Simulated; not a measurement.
How long does CCSD(T) take for C2H8AlN?

C2H8AlN has 12 atoms, and is taken here as neutral and with spin multiplicity 1. A run at the CCSD(T)/def2-TZVPP level (247 basis functions) took 25 s, on 4 threads of an AMD EPYC 9R45 (Zen 5).

Neighbour distances include: Al–N 1.63 Å, C–C 1.52 Å, Al–H 1.56 Å, N–H 1.00 Å. No bond of normal length joins AlNH2 and C2H6, which come within 2.50 Å. The geometry need not be a minimum. Single points, computed with an electronic-structure code. Each run used 4 threads of an AMD EPYC 9R45 (Zen 5).

Method     Basis                       Energy (hartree)  Correlation energy (hartree)  HOMO–LUMO gap (eV)  Wall time  Notes
BLYP-D4    def2-TZVPP (247 functions)  −378.17097        –                             –                   0.75 s
PBE-D4     def2-TZVPP (247 functions)  −377.89891        –                             –                   0.75 s
B97M-V     def2-TZVPP (247 functions)  −378.15002        –                             –                   2.5 s
r²SCAN-D4  def2-TZVPP (247 functions)  −378.10379        –                             –                   1.2 s
HF         STO-3G (32 functions)       −372.07998        –                             –                   0.10 s
B3LYP-D4   def2-TZVPP (247 functions)  −378.26178        –                             –                   0.85 s
PBE0-D4    def2-TZVPP (247 functions)  −377.93416        –                             5.20                1.0 s
ωB97M-V    def2-TZVPP (247 functions)  −378.11708        –                             –                   2.4 s
PBE-QIDH   def2-TZVPP (247 functions)  −377.82172        –                             –                   1.9 s      8 frozen orbitals
MP2        def2-QZVPP (481 functions)  −377.48192        −0.71390                      –                   6.5 s      8 frozen orbitals
RPA@PBE    def2-TZVPP (247 functions)  −377.84872        −1.14230                      –                   2.6 s      8 frozen orbitals
CCSD(T)    def2-TZVPP (247 functions)  −377.49282        −0.73923                      –                   25 s       8 frozen orbitals

At the same numerical settings on the same kind of machine, PBE-QIDH/def2-TZVPP took about 0.75 times as long as B97M-V/def2-TZVPP, RPA@PBE/def2-TZVPP about 1.1 times and CCSD(T)/def2-TZVPP about 10 times. A ratio under one can come from fewer iterations or a quieter host. No ratio to B97M-V/def2-TZVPP is drawn for B3LYP-D4/def2-TZVPP or MP2/def2-QZVPP, because of different settings or a very short run.

The CCSD(T)/def2-TZVPP run was launched with:
    dft run in.yaml --threads 4 --pin off --events-out ev --progress --plain --max-ram 9574MiB

Each time is the wall time of a single run on a shared host, where other jobs can slow it. The program was a development build of December 2026, and later builds may differ in speed. Unless noted, its times include a search for a lower state from other starts. Results belong to these settings; their convergence is not shown here.
